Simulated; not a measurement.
# The cost of calculations on SiPH4O

SiPH4O (SMILES O.[H][Si-]=P[H]) has 7 atoms, and is taken here with a charge of −1 and with spin multiplicity 1. A run at the r²SCAN-D4/def2-SVPD level (103 basis functions) needed 1.4 s, on 2 threads of an Arm Neoverse V1.

Neighbour distances: Si–P 2.15 Å, P–H 1.37 Å, Si–H 1.52 Å, O–H 0.96 to 0.99 Å. No bond of normal length joins H2O and SiPH2, which come within 2.22 Å. Single points, computed with an electronic-structure code. Each one ran with 2 threads of an Arm Neoverse V1.

| Method | Basis | Energy (hartree) | Wall time | Notes |
| --- | --- | --- | --- | --- |
| r²SCAN-D4 | def2-SVPD (103 functions) | −708.14455 | 1.4 s | no search from other starts |
| HF | STO-3G (27 functions) | −698.39160 | 0.10 s |  |

No ratio is drawn from the two times, since the runs differ in settings.

The r²SCAN-D4/def2-SVPD run was launched with `dft run input.yaml --threads 2 --pin off --max-ram 4350MiB --events-out events.jsonl --progress --plain --runs-dir runs`.

Times are wall-clock times, each measured once on a shared host, where other jobs can slow it. The program was a development build of December 2026, and later builds may differ in speed. Unless noted, its times include a search for a lower state from other starts. The results hold for the settings shown, and need not be converged.
